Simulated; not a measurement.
# C8H11F6N3O4S2: results and run times by method

C8H11F6N3O4S2 (SMILES CCn1cc[n+](C)c1.O=S(=O)([N-]S(=O)(=O)C(F)(F)F)C(F)(F)F) has 34 atoms, and is taken here as neutral and with spin multiplicity 3, which need not be its ground state. A run at the PBE0-D4/def2-TZVP level (791 basis functions) needed 10 s, on one NVIDIA H100 GPU and 2 threads of an AMD EPYC 7R13 (Zen 3).

Neighbour distances include: S–O 1.46 to 1.48 Å, N–S 1.61 to 1.62 Å, C–S 1.86 to 1.89 Å, C–F 1.32 to 1.34 Å. No bond of normal length joins C6H11N2 and C2F6NO4S2, which come within 2.03 Å. Single points, run with an electronic-structure code. Settings: def2-TZVP (791 functions); unrestricted; no search from other starts; density fitting. Each run used one NVIDIA H100 GPU and 2 threads of an AMD EPYC 7R13 (Zen 3).

| Method | Energy (hartree) | Wall time | Notes |
| --- | --- | --- | --- |
| PBE-D4 | −2170.75278 | 9.1 s | started from an earlier run |
| PBE0-D4 | −2170.79946 | 10 s |  |

No cost ratio is given, since the runs differ in settings.

The PBE0-D4 run was launched with `dft run in.yaml --threads 2 --pin off --events-out ev --progress --plain --max-ram 31744MiB --backend cuda --devices 0, --max-vram 18GiB`.

Each time is the wall time of a single run on a host shared with other jobs, which makes it rough. Other jobs may have used the GPU too. The program was a development build of December 2026, and later builds may differ in speed. The results hold for the settings shown, and need not be converged.
